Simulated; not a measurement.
# BSi7: results and run times by method

The system is a crystal of composition BSi7. A run at the r²SCAN level (8 atoms, 8×8×4 k mesh) finished in 13 s, on 1 thread of an AMD EPYC 9R45 (Zen 5).

Cell: 8 atoms, space group P-4m2, edges of 3.701, 3.701 and 10.669 Å, angles of 90°, 18.27 Å³ per atom. Single points with forces and stress, computed with an electronic-structure code. Settings: no spin polarisation. Each one ran with 1 thread of an AMD EPYC 9R45 (Zen 5).

| Method | Basis | k mesh | Gap (eV) | Pressure (GPa) | Largest force (eV/Å) | Wall time |
| --- | --- | --- | --- | --- | --- | --- |
| PBE | PAW, 420 eV | 6×6×2 | none | 0.1 | 0.082 | 2.6 s |
| r²SCAN | PAW, 500 eV | 8×8×4 | none | −1.2 | 0.133 | 13 s |

No cost ratio is given, since the runs differ in settings.

The r²SCAN run was launched with `dft run input.yaml --threads 1 --pin off --max-ram 2560MiB --backend cpu --events-out ev --progress --plain --runs-dir out`.

Each time is the wall time of a single run on a shared host, where other jobs can slow it. The program was a development build of December 2026, and later builds may differ in speed. Results belong to these settings; their convergence is not shown here.
